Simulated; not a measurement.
# How long does PBE0 take for Li3Sn2?

Li3Sn2 has 5 atoms, and is taken here with a charge of −1 and with spin multiplicity 1. A run at the PBE0-D4/def2-TZVPD level (163 basis functions) finished in 5.5 s, on 2 threads of an Arm Neoverse V2, building on an earlier run. Every run below took under ten seconds.

Neighbour distances: Sn–Sn 2.70 Å, Li–Sn 2.67 to 2.93 Å, Li–Li 3.01 Å. Single points, run with an electronic-structure code. Settings: def2-TZVPD (163 functions); no search from other starts; core potential; started from an earlier run. Each run used 2 threads of an Arm Neoverse V2.

| Method | Energy (hartree) | HOMO–LUMO gap (eV) | Wall time |
| --- | --- | --- | --- |
| PBE-D4 | −451.20373 | 0.22 | 3.6 s |
| r²SCAN-D4 | −451.41059 | 0.36 | 7.0 s |
| PBE0-D4 | −451.22313 | 1.09 | 5.5 s |

No ratio to PBE-D4 is drawn for r²SCAN-D4 or PBE0-D4, because of a start from an earlier run. The highest filled level lies above zero in at least one run, where the extra charge is then held only by the finite basis.

The PBE0-D4 run was launched with `dft run in.yaml --threads 2 --pin off --events-out ev --progress --plain --max-ram 4352MiB`.

Each time is the wall time of a single run on a host shared with other jobs, which makes it rough. The program was a development build of December 2026, and later builds may differ in speed. The results hold for the settings shown, and need not be converged.
